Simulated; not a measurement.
# Timings for C2H2NSi: PBE, CCSD(T) and more

C2H2NSi has 6 atoms, and is taken here as neutral and with spin multiplicity 2. A run at the CCSD(T)/def2-TZVPP level (163 basis functions) needed 1.9 min, on 2 threads of an Arm Neoverse V1. Every run below took under five minutes.

Neighbour distances include: Si–C 1.72 Å, C–N 1.16 Å, C–C 1.40 Å, Si–H 1.49 Å. Single points, run with an electronic-structure code. Settings: def2-TZVPP (163 functions); unrestricted. Hardware for each run: 2 threads of an Arm Neoverse V1.

| Method | Energy (hartree) | Correlation energy (hartree) | Wall time | Notes |
| --- | --- | --- | --- | --- |
| PBE-D4 | −421.29747 | – | 4.0 s |  |
| r²SCAN-D4 | −421.49977 | – | 9.0 s |  |
| B3LYP-D4 | −421.63015 | – | 6.5 s |  |
| PBE0-D4 | −421.32099 | – | 6.5 s |  |
| ωB97M-V | −421.53139 | – | 17 s |  |
| CCSD(T) | −420.87359 | −0.62786 | 1.9 min | 8 frozen orbitals |

No ratio to PBE-D4 is drawn for the higher levels, because of different settings or searches for a lower state. ⟨S²⟩ of the unrestricted determinant reaches 1.34, against 0.75 for a pure spin state. The T1 diagnostic reaches 0.060, so coupled cluster is less dependable here than usual.

The CCSD(T) run was launched with `dft run in.yaml --threads 2 --pin off --events-out ev --progress --plain --max-ram 4352MiB`.

Times are wall-clock times, each measured once on a host shared with other jobs, which makes it rough. The times of the program are those of a development build of December 2026. Unless noted, its times include a search for a lower state from other starts. Results belong to these settings; their convergence is not shown here.
